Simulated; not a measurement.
# Li2H2SO5 at 4 levels of theory: results, times and hardware

The system is a crystal of composition Li2H2SO5. A run at the HSE06 level (20 atoms, 4×4×2 k mesh) finished in 72 s, on one NVIDIA H100 GPU and 2 threads of an AMD EPYC 7R13 (Zen 3). Every run below took under five minutes.

Cell: 20 atoms, space group P2_1, edges of 5.456, 4.820 and 8.134 Å, angles of 90°, 107° and 90°, 10.23 Å³ per atom. Single points with forces, stress, bands on a path and fields on a grid, run with an electronic-structure code. Settings: no spin polarisation. Hardware for each run: one NVIDIA H100 GPU and 2 threads of an AMD EPYC 7R13 (Zen 3).

| Method | Basis | k mesh | Gap (eV) | Pressure (GPa) | Largest force (eV/Å) | Wall time |
| --- | --- | --- | --- | --- | --- | --- |
| PBE | PAW, 420 eV | 6×6×4 | 5.89 | 4.3 | 0.730 | 8.0 s |
| r²SCAN | PAW, 500 eV | 6×6×4 | 6.48 | 0.0 | 0.006 | 20 s |
| HSE06 | PAW, 420 eV | 4×4×2 | 7.70 | −0.6 | 0.418 | 72 s |
| PBE0 | PAW, 420 eV | 4×4×2 | 8.47 | −0.7 | 0.428 | 76 s |

No ratio to PBE is drawn for r²SCAN, HSE06 or PBE0, since the runs differ in settings.

Starting cell: 20 atoms, space group P2_1, edges of 5.559, 4.912 and 8.285 Å, angles of 90°, 107.2° and 90°, 10.81 Å³ per atom. Relaxation of cell and atoms, computed with an electronic-structure code. Settings: plane waves to 500 eV with PAW; a 4×6×4 k mesh; no spin polarisation. r²SCAN took 26 s on one NVIDIA H100 GPU and 2 threads of an AMD EPYC 7R13 (Zen 3). Result: relaxed volume 10.23 Å³/atom, gap 6.48 eV.

Each time is the wall time of a single run on a shared host, where other jobs can slow it. Other jobs may have used the GPU too. The program was a development build of December 2026, and later builds may differ in speed. Gaps are read on the k mesh, which can miss the band edges. Results belong to these settings; their convergence is not shown here.
